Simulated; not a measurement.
What PBE and r²SCAN cost for LiZr4N3

The system is a crystal of composition LiZr4N3. A run at the r²SCAN level (8 atoms, 12×12×12 k mesh) finished in 58 s, on 1 thread of an Intel Xeon 6975P-C (Granite Rapids).

Cell: 8 atoms, space group R-3m, edges of 13.131 Å, angles of 14.2°, 14.86 Å³ per atom. Single points with forces and stress, run with an electronic-structure code. Settings: a 12×12×12 k mesh; no spin polarisation. Each one ran with 1 thread of an Intel Xeon 6975P-C (Granite Rapids).

Method  Basis        Gap (eV)  Pressure (GPa)  Largest force (eV/Å)  Wall time  Notes
PBE     PAW, 420 eV  none      0.0             0.006                 2.2 min    also bands on a path, DOS, Bader charges, populations and fields on a grid
r²SCAN  PAW, 500 eV  none      −0.6            0.218                 58 s

No ratio is drawn from the two times, since the runs differ in settings.

The r²SCAN run was launched with:
    dft run input.yaml --threads 1 --pin off --max-ram 2560MiB --backend cpu --events-out ev --progress --plain --runs-dir out

Times are wall-clock times, each measured once on a shared host, where other jobs can slow it. The times of the program are those of a development build of December 2026. The results hold for the settings shown, and need not be converged.
